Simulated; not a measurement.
# The cost of calculations on AlBH4Te

AlBH4Te has 7 atoms, and is taken here as neutral and with spin multiplicity 1. A run at the CCSD(T)/def2-TZVPP level (179 basis functions) finished in 59 s, on 2 threads of an Arm Neoverse V2.

Neighbour distances include: Al–Te 2.57 Å, B–Te 2.09 Å, Al–B 2.41 Å, Al–H 1.58 Å. Single points, run with an electronic-structure code. Settings: def2-TZVPP (179 functions); core potential. Each one ran with 2 threads of an Arm Neoverse V2.

| Method | Energy (hartree) | Correlation energy (hartree) | HOMO–LUMO gap (eV) | Wall time | Notes |
| --- | --- | --- | --- | --- | --- |
| PBE-D4 | −537.54694 | – | – | 2.0 s |  |
| r²SCAN-D4 | −537.79755 | – | – | 4.5 s |  |
| B3LYP-D4 | −537.86631 | – | – | 2.7 s |  |
| PBE0-D4 | −537.59818 | – | 4.93 | 2.8 s |  |
| ωB97M-V | −537.66463 | – | – | 10 s |  |
| CCSD(T) | −536.64820 | −0.68855 | – | 59 s | 10 frozen orbitals |

On like hardware and at like settings, r²SCAN-D4 took about 2.2 times as long as PBE-D4, ωB97M-V about 5.0 times and CCSD(T) about 29 times.

The CCSD(T) run was launched with `dft run in.yaml --threads 2 --pin off --events-out ev --progress --plain --max-ram 4352MiB`.

Each time is the wall time of a single run on a host shared with other jobs, which makes it rough. The program was a development build of December 2026, and later builds may differ in speed. Unless noted, its times include a search for a lower state from other starts. The results hold for the settings shown, and need not be converged.
